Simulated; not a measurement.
C2H8BNO: results and run times by method

C2H8BNO has 13 atoms, and is taken here as neutral and with spin multiplicity 1. A run at the CCSD(T)/def2-TZVPP level (267 basis functions) finished in 95 s, on 8 threads of an Arm Neoverse V2. Every run below took under five minutes.

Neighbour distances include: B–O 1.67 Å, C–N 1.43 Å, B–N 1.32 Å, B–C 1.56 Å. The geometry need not be a minimum. Single points, computed with an electronic-structure code. Each one ran with 8 threads of an Arm Neoverse V2.

Method     Basis                       Energy (hartree)  Correlation energy (hartree)  HOMO–LUMO gap (eV)  Wall time  Notes
BLYP-D4    def2-TZVPP (267 functions)  −235.88046        –                             –                   1.1 s
PBE-D4     def2-TZVPP (267 functions)  −235.65982        –                             –                   1.1 s
B97M-V     def2-TZVPP (267 functions)  −235.93241        –                             –                   4.1 s
r²SCAN-D4  def2-TZVPP (267 functions)  −235.81858        –                             –                   1.9 s
HF         STO-3G (33 functions)       −231.40053        –                             –                   0.10 s
B3LYP-D4   def2-TZVPP (267 functions)  −235.97966        –                             –                   1.2 s
PBE0-D4    def2-TZVPP (267 functions)  −235.67919        –                             6.50                2.4 s
ωB97M-V    def2-TZVPP (267 functions)  −235.84647        –                             –                   3.8 s
B2PLYP     def2-TZVPP (267 functions)  −235.75783        –                             –                   2.8 s      5 frozen orbitals
MP2        def2-QZVPP (525 functions)  −235.47312        −0.98535                      –                   18 s       5 frozen orbitals
RPA@PBE    def2-TZVPP (267 functions)  −235.92021        −1.49528                      –                   3.2 s      5 frozen orbitals
CCSD(T)    def2-TZVPP (267 functions)  −235.47328        −0.99673                      –                   95 s       5 frozen orbitals

With matching settings and hardware, B2PLYP/def2-TZVPP took about 2.7 times as long as PBE-D4/def2-TZVPP, RPA@PBE/def2-TZVPP about 3.0 times and CCSD(T)/def2-TZVPP about 91 times. No ratio to PBE-D4/def2-TZVPP is drawn for MP2/def2-QZVPP, since the runs differ in settings.

The CCSD(T)/def2-TZVPP run was launched with:
    dft run in.yaml --threads 8 --pin off --events-out ev --progress --plain --max-ram 19148MiB

Each time is the wall time of a single run on a shared host, where other jobs can slow it. The times of the program are those of a development build of December 2026. Unless noted, its times include a search for a lower state from other starts. The results hold for the settings shown, and need not be converged.
